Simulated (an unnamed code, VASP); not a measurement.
# LiHF2: results and run times by method

The system is a crystal of composition LiHF2. A run at the G₀W₀@PBE level (4 atoms, 6×6×6 k mesh) needed 2.8 min in the unnamed code, on 2 threads of an Arm Neoverse V2.

Cell: 4 atoms, space group R-3m, edges of 4.682 Å, angles of 36.5°, 8.14 Å³ per atom. Single points, run with the unnamed code. Settings: no spin polarisation.

| Method | Basis | k mesh | Gap (eV) | Pressure (GPa) | Largest force (eV/Å) | Wall time | Hardware | Notes |
| --- | --- | --- | --- | --- | --- | --- | --- | --- |
| PBE | PAW, 420 eV | 10×10×10 | 8.46 | 4.8 | 0.112 | 1.6 s | 2 threads, Arm Neoverse V2 | also forces, stress and bands on a path |
| r²SCAN | PAW, 500 eV | 10×10×10 | 9.24 | 0.8 | 0.025 | 3.4 s | 2 threads, Arm Neoverse V2 | also forces, stress and bands on a path |
| HF | PAW, 420 eV | 8×8×8 | 20.42 | −0.7 | 0.819 | 4.0 min | 2 threads, Arm Neoverse N1 | also forces, stress, bands on a path and fields on a grid |
| HSE06 | PAW, 420 eV | 8×8×8 | 10.76 | 1.5 | 0.225 | 54 s | 4 threads, Arm Neoverse V2 | also forces, stress, bands on a path and fields on a grid |
| PBE0 | PAW, 420 eV | 8×8×8 | 11.54 | 1.5 | 0.215 | 3.5 min | 2 threads, Arm Neoverse N1 | also forces, stress and bands on a path |
| G₀W₀@HSE06 | PAW, 420 eV | 6×6×6 | 13.65 | – | – | 4.1 min | 2 threads, Arm Neoverse V2 | 122 empty bands; screening to 140 eV; contour deformation |
| G₀W₀@LDA | PAW, 420 eV | 6×6×6 | 12.68 | – | – | 2.8 min | 2 threads, Arm Neoverse V2 | 122 empty bands; screening to 140 eV; contour deformation |
| G₀W₀@PBE | PAW, 420 eV | 6×6×6 | 12.76 | – | – | 2.8 min | 2 threads, Arm Neoverse V2 | 122 empty bands; screening to 140 eV; contour deformation |

No ratio to PBE is drawn for the higher levels, since the runs differ in hardware or settings. The 13.65 eV of G₀W₀@HSE06 is a quasiparticle gap; its starting point has 10.76 eV.

Starting cell: 4 atoms, space group R-3m, edges of 4.684 Å, angles of 36.5°, 8.14 Å³ per atom. Relaxations of cell and atoms, computed with VASP 6.6.1. Settings: no spin polarisation. Hardware for each run: 1 MPI rank on an Intel Xeon.

| Method | Basis | k mesh | Relaxed volume (Å³/atom) | Gap (eV) |
| --- | --- | --- | --- | --- |
| PBEsol | PAW (F, H, Li_sv), 750 eV | 14×14×14 | 8.39 | 8.13 |
| r²SCAN | PAW (F, H, Li_sv), 830 eV | 8×8×8 | 8.19 | 9.24 |

The G₀W₀@PBE run was launched with `dft run input.yaml --threads 2 --pin off --max-ram 3686MiB --backend cpu --events-out ev --progress --plain --runs-dir out`.

Each time is the wall time of a single run on a host shared with other jobs, which makes it rough. The times of the unnamed code are those of a development build of December 2026. Gaps are read on the k mesh, which can miss the band edges. Results belong to these settings; their convergence is not shown here.
